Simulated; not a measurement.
# What r²SCAN and CCSD(T) cost for C3H4F2Se

C3H4F2Se (SMILES C[Se]C=C(F)F) has 10 atoms, and is taken here as neutral and with spin multiplicity 1. A run at the CCSD(T)/def2-SVP level (122 basis functions) needed 32 s, on 2 threads of an Arm Neoverse V2.

Neighbour distances: C–Se 1.91 to 1.97 Å, C–F 1.31 to 1.32 Å, C–C 1.33 Å, C–H 1.09 to 1.10 Å. Single points, run with an electronic-structure code. Each one ran with 2 threads of an Arm Neoverse V2.
- MP2 (def2-TZVPP, 259 functions; 14 frozen orbitals): 9.3 s; energy −2716.00136 hartree, correlation energy −1.25618 hartree
- CCSD(T) (def2-SVP, 122 functions; 14 frozen orbitals): 32 s; energy −2715.12859 hartree, correlation energy −1.06527 hartree

No cost ratio is given, since the runs differ in settings.

Another geometry was used too. Neighbour distances: C–Se 1.92 to 1.96 Å, C–F 1.32 to 1.33 Å, C–C 1.32 Å, C–H 1.08 to 1.09 Å. Single point, computed with an electronic-structure code. Settings: def2-SVP (122 functions); no search from other starts. r²SCAN-D4 took 2.6 s on 2 threads of an Arm Neoverse V2. Result: energy −2717.23386 hartree.

The CCSD(T)/def2-SVP run was launched with `dft run input.yaml --threads 2 --pin off --max-ram 4350MiB --events-out events.jsonl --progress --plain --runs-dir runs`.

Times are wall-clock times, each measured once on a shared host, where other jobs can slow it. The program was a development build of December 2026, and later builds may differ in speed. Unless noted, its times include a search for a lower state from other starts. The results hold for the settings shown, and need not be converged.
